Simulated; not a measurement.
# How long does r²SCAN take for C7H6BN?

C7H6BN (SMILES C=CC1=CBC=C1C#N) has 15 atoms, and is taken here as neutral and with spin multiplicity 1. A run at the r²SCAN-D4/def2-SVP level (156 basis functions) took 10 s, on 2 threads of an AMD EPYC (Zen 3).

Neighbour distances include: C–N 1.15 Å, C–C 1.33 to 1.51 Å, B–C 1.55 to 1.58 Å, C–H 1.08 Å. Single points, computed with an electronic-structure code. Each run used 2 threads of an AMD EPYC (Zen 3).

| Method | Basis | Energy (hartree) | HOMO–LUMO gap (eV) | Wall time | Notes |
| --- | --- | --- | --- | --- | --- |
| r²SCAN-D4 | def2-SVP (156 functions) | −349.39223 | 1.66 | 10 s | no search from other starts |
| HF | STO-3G (51 functions) | −343.31196 | – | 1.9 s |  |

No cost ratio is given, since the runs differ in settings.

The r²SCAN-D4/def2-SVP run was launched with `dft run input.yaml --threads 2 --pin off --max-ram 5220MiB --events-out events.jsonl --progress --plain --runs-dir runs`.

Times are wall-clock times, each measured once on a host shared with other jobs, which makes it rough. The times of the program are those of a development build of December 2026. Unless noted, its times include a search for a lower state from other starts. Results belong to these settings; their convergence is not shown here.
